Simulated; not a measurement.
# CH5BSi2 at 2 levels of theory: results, times and hardware

CH5BSi2 (SMILES [SiH]#CB[SiH3]) has 9 atoms, and is taken here as neutral and with spin multiplicity 1. A geometry optimisation at the PBE0-D4/def2-TZVP level (166 basis functions) finished in 4.0 min, on 2 threads of an Arm Neoverse V1.

Neighbour distances at the start include: Si–C 1.70 Å, B–Si 1.97 Å, B–C 1.47 Å, Si–H 1.45 to 1.48 Å. Geometry optimisation, run with an electronic-structure code. Settings: def2-TZVP (166 functions). PBE0-D4 took 4.0 min on 2 threads of an Arm Neoverse V1. Result: energy −644.56990 hartree, dipole 1.65 D.

Neighbour distances at the start include: Si–C 1.70 Å, B–Si 1.97 Å, B–C 1.47 Å, Si–H 1.45 to 1.48 Å. Geometry optimisation, computed with an electronic-structure code. Settings: 6-31G* (78 functions). PBE took 84 s on 1 thread of an Intel Xeon at 2.5 GHz (Skylake/Cascade Lake). Result: energy −644.38534 hartree, dipole 0.46 D.

The PBE0-D4/def2-TZVP run was launched with `dft run in.yaml --threads 2 --pin off --events-out ev --progress --plain --max-ram 4352MiB`.

Each time is the wall time of a single run on a host shared with other jobs, which makes it rough. The times of the program are those of a development build of December 2026. Unless noted, its times include a search for a lower state from other starts. The results hold for the settings shown, and need not be converged.
